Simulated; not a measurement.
# How long does r²SCAN take for CaH2?

The system is a crystal of composition CaH2. A relaxation of cell and atoms at the r²SCAN level (12 atoms, 4×6×4 k mesh) took 1.8 min, on 1 thread of an Arm Neoverse V1. Every run below took under five minutes.

Starting cell: 12 atoms, space group Pnma, edges of 5.899, 3.568 and 6.775 Å, angles of 90°, 11.88 Å³ per atom. Relaxations of cell and atoms, computed with an electronic-structure code. Settings: a 4×6×4 k mesh; no spin polarisation.
- PBE-D3(BJ) (plane waves to 420 eV with PAW): 46 s on 1 thread of an Arm Neoverse V2; relaxed volume 11.36 Å³/atom, gap 3.09 eV
- r²SCAN (plane waves to 500 eV with PAW): 1.8 min on 1 thread of an Arm Neoverse V1; relaxed volume 11.79 Å³/atom, gap 3.60 eV

No cost ratio is given, since the runs differ in hardware and settings.

The r²SCAN run was launched with `dft run input.yaml --threads 1 --pin off --max-ram 2560MiB --backend cpu --events-out ev --progress --plain --runs-dir out`.

Times are wall-clock times, each measured once on a host shared with other jobs, which makes it rough. The times of the program are those of a development build of December 2026. Gaps are read on the k mesh, which can miss the band edges. The results hold for the settings shown, and need not be converged.
